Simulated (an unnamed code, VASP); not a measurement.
# LuRu2B2 at 2 levels of theory: results, times and hardware

The system is a crystal of composition LuRu2B2. A run at the r²SCAN level (5 atoms, 10×10×10 k mesh) took 7.6 min in VASP, with 1 MPI rank on an Intel Xeon 6975P-C (Granite Rapids).

Starting cell: 5 atoms, space group I4/mmm, edges of 3.821, 3.821 and 5.189 Å, angles of 68.4°, 68.4° and 90°, 12.94 Å³ per atom. Relaxation of the atoms, run with the unnamed code. Further output: DOS, Bader charges, populations and fields on a grid. Settings: plane waves to 420 eV with PAW; a 5×5×5 k mesh; noncollinear spin; started from an earlier run; PBE. Result: no gap.

The cell is the same as at the start above. Single point with forces and stress, computed with VASP 6.6.1. Settings: plane waves to 520 eV with PAW (B, Lu, Ru_pv); a 10×10×10 k mesh; no spin polarisation. r²SCAN took 7.6 min with 1 MPI rank on an Intel Xeon 6975P-C (Granite Rapids). Result: no gap, pressure 0.0 GPa, largest force 0.188 eV/Å.

The time of r²SCAN includes a first step with PBE, which took 1.8 min.

Each step of the r²SCAN run was launched with `mpirun -np 1 vasp_std > vasp.out`.

Times are wall-clock times, each measured once on a shared host, where other jobs can slow it. The unnamed code was a development build of December 2026. Some runs may not have reached the lowest state. The results hold for the settings shown, and need not be converged.
